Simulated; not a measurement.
# How long does RPA@PBE take for Hf2Se4?

Hf2Se4 has 6 atoms, and is taken here with a charge of +1 and with spin multiplicity 2. A run at the RPA@PBE/def2-TZVP level (272 basis functions) took 39 s, on 4 threads of an Arm Neoverse V1, building on an earlier run.

Neighbour distances: Hf–Hf 2.69 Å, Hf–Se 2.56 to 2.75 Å, Se–Se 2.41 Å. Single points, computed with an electronic-structure code. Settings: def2-TZVP (272 functions); unrestricted; no search from other starts; core potential; started from an earlier run. Hardware for each run: 4 threads of an Arm Neoverse V1.

| Method | Energy (hartree) | Correlation energy (hartree) | Wall time | Notes |
| --- | --- | --- | --- | --- |
| BLYP-D4 | −9702.37564 | – | 46 s |  |
| PBE-D4 | −9700.88752 | – | 23 s | also forces |
| r²SCAN-D4 | −9702.26634 | – | 40 s |  |
| B3LYP-D4 | −9702.41569 | – | 32 s |  |
| BHLYP-D4 | −9701.98635 | – | 38 s |  |
| PBE0-D4 | −9701.11037 | – | 36 s |  |
| MP2 | −9695.96814 | −1.65688 | 41 s | 36 frozen orbitals |
| RPA@PBE | −9696.54374 | −2.36239 | 39 s | 36 frozen orbitals |

No ratio to PBE-D4 is drawn for the higher levels, since the runs differ in settings.

The RPA@PBE run was launched with `dft run in.yaml --threads 4 --pin off --events-out ev --progress --plain --max-ram 4787MiB`.

Each time is the wall time of a single run on a shared host, where other jobs can slow it. The times of the program are those of a development build of December 2026. The results hold for the settings shown, and need not be converged.
